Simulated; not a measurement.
GeSiH3TeF: results and run times by method

GeSiH3TeF (SMILES F[SiH2][Te]#[GeH]) has 7 atoms, and is taken here as neutral and with spin multiplicity 1. A run at the CCSD(T)/def2-SVP level (105 basis functions) took 16 s, on 2 threads of an Arm Neoverse V1. Every run below took under a minute.

Neighbour distances include: Ge–Te 2.57 Å, Si–Te 2.49 Å, Si–F 1.63 Å, Ge–H 1.60 Å. Single points, run with an electronic-structure code. Settings: core potential. Each run used 2 threads of an Arm Neoverse V1.

Method   Basis                       Energy (hartree)  Correlation energy (hartree)  HOMO–LUMO gap (eV)  Dipole (D)  Wall time  Notes
PBE0     def2-TZVPD (223 functions)  −2735.83955       –                             4.08                1.14        13 s       also forces
MP2      def2-TZVPP (213 functions)  −2733.69947       −1.06693                      –                   –           8.1 s      19 frozen orbitals
CCSD(T)  def2-SVP (105 functions)    −2732.77854       −0.65938                      –                   –           16 s       19 frozen orbitals

No ratio to PBE0/def2-TZVPD is drawn for MP2/def2-TZVPP or CCSD(T)/def2-SVP, since the runs differ in settings.

Another geometry was used too. Neighbour distances include: Ge–Te 2.63 Å, Si–Te 2.46 Å, Si–F 1.66 Å, Ge–H 1.65 Å. Single point, run with an electronic-structure code. Settings: def2-SVP (105 functions); no search from other starts; core potential. r²SCAN-D4 took 2.4 s on 2 threads of an Arm Neoverse V1. Result: energy −2735.81962 hartree.

The CCSD(T)/def2-SVP run was launched with:
    dft run input.yaml --threads 2 --pin off --max-ram 4350MiB --events-out events.jsonl --progress --plain --runs-dir runs

Times are wall-clock times, each measured once on a host shared with other jobs, which makes it rough. The program was a development build of December 2026, and later builds may differ in speed. Unless noted, its times include a search for a lower state from other starts. Results belong to these settings; their convergence is not shown here.
